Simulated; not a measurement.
# The cost of calculations on SnH5O

SnH5O has 7 atoms, and is taken here as neutral and with spin multiplicity 2. A run at the CCSD(T)/def2-TZVPP level (151 basis functions) needed 46 s, on 4 threads of an Arm Neoverse V2. Every run below took under a minute.

Neighbour distances: Sn–H 1.71 to 1.72 Å, O–H 0.96 Å. No bond of normal length joins H2O and SnH3, which come within 2.82 Å. Single points, computed with an electronic-structure code. Settings: unrestricted; core potential. Each one ran with 4 threads of an Arm Neoverse V2.

| Method | Basis | Energy (hartree) | Correlation energy (hartree) | Wall time | Notes |
| --- | --- | --- | --- | --- | --- |
| BLYP-D4 | def2-TZVPP (151 functions) | −292.43771 | – | 1.1 s |  |
| PBE-D4 | def2-TZVPP (151 functions) | −292.41526 | – | 1.1 s |  |
| B97M-V | def2-TZVPP (151 functions) | −292.48534 | – | 3.9 s |  |
| r²SCAN-D4 | def2-TZVPP (151 functions) | −292.54810 | – | 2.4 s |  |
| B3LYP-D4 | def2-TZVPP (151 functions) | −292.59470 | – | 1.3 s |  |
| PBE0-D4 | def2-TZVPP (151 functions) | −292.42899 | – | 1.4 s |  |
| ωB97M-V | def2-TZVPP (151 functions) | −292.41602 | – | 4.4 s |  |
| B2PLYP | def2-TZVPP (151 functions) | −292.24006 | – | 2.2 s | 5 frozen orbitals |
| MP2 | def2-QZVPP (289 functions) | −291.93624 | −0.81983 | 5.5 s | 5 frozen orbitals |
| RPA@PBE | def2-TZVPP (151 functions) | −291.99297 | −0.91784 | 2.4 s | 5 frozen orbitals |
| CCSD(T) | def2-TZVPP (151 functions) | −291.73384 | −0.62311 | 46 s | 5 frozen orbitals |

No ratio to PBE-D4/def2-TZVPP is drawn for the higher levels, because of different settings or searches for a lower state.

The CCSD(T)/def2-TZVPP run was launched with `dft run in.yaml --threads 4 --pin off --events-out ev --progress --plain --max-ram 9574MiB`.

Times are wall-clock times, each measured once on a host shared with other jobs, which makes it rough. The times of the program are those of a development build of December 2026. Unless noted, its times include a search for a lower state from other starts. The results hold for the settings shown, and need not be converged.
